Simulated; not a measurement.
# AlSiPH5 at 3 levels of theory: results, times and hardware

AlSiPH5 (SMILES [AlH+][PH][SiH3]) has 8 atoms, and is taken here with a charge of +1 and with spin multiplicity 1. A run at the CCSD(T)/def2-TZVP level (141 basis functions) took 23 s, on 1 thread of an Intel Xeon at 2.5 GHz (Skylake/Cascade Lake).

Neighbour distances include: Si–P 2.38 Å, Al–P 2.25 Å, P–H 1.43 Å, Si–H 1.46 Å. Single points, run with an electronic-structure code. Each run used 1 thread of an Intel Xeon at 2.5 GHz (Skylake/Cascade Lake).
- r²SCAN-D4 (def2-SVP, 79 functions; no search from other starts): 3.9 s; energy −875.63412 hartree, HOMO–LUMO gap 3.76 eV
- HF (STO-3G, 32 functions): 0.47 s; energy −864.29266 hartree

No ratio is drawn from the two times, since the runs differ in settings.

Another geometry was used too. Neighbour distances include: Si–P 2.32 Å, Al–P 2.24 Å, P–H 1.43 Å, Si–H 1.48 to 1.49 Å. Single point, computed with an electronic-structure code. Settings: def2-TZVP (141 functions). CCSD(T) (15 frozen orbitals) took 23 s on 1 thread of an Intel Xeon at 2.5 GHz (Skylake/Cascade Lake). Result: energy −874.65928 hartree, correlation energy −0.38674 hartree.

The CCSD(T)/def2-TZVP run was launched with `dft run input.yaml --threads 1 --pin off --max-ram 2610MiB --events-out events.jsonl --progress --plain --runs-dir runs`.

Each time is the wall time of a single run on a shared host, where other jobs can slow it. The program was a development build of December 2026, and later builds may differ in speed. Unless noted, its times include a search for a lower state from other starts. Results belong to these settings; their convergence is not shown here.
